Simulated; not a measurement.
# What HF and r²SCAN cost for CH3FSZn

CH3FSZn has 7 atoms, and is taken here as neutral and with spin multiplicity 1. A run at the r²SCAN-D4/def2-SVP level (92 basis functions) needed 3.6 s, on 2 threads of an AMD EPYC (Zen 3).

Neighbour distances: Zn–S 2.42 Å, S–F 1.75 Å, C–S 1.82 Å, C–H 1.09 Å. Single points, run with an electronic-structure code. Hardware for each run: 2 threads of an AMD EPYC (Zen 3).
- r²SCAN-D4 (def2-SVP, 92 functions; no search from other starts): 3.6 s; energy −2316.68371 hartree
- HF (STO-3G, 40 functions): 6.0 s; energy −2287.48094 hartree

No cost ratio is given, since the runs differ in settings.

The r²SCAN-D4/def2-SVP run was launched with `dft run input.yaml --threads 2 --pin off --max-ram 4350MiB --events-out events.jsonl --progress --plain --runs-dir runs`.

Each time is the wall time of a single run on a shared host, where other jobs can slow it. The times of the program are those of a development build of December 2026. Unless noted, its times include a search for a lower state from other starts. The results hold for the settings shown, and need not be converged.
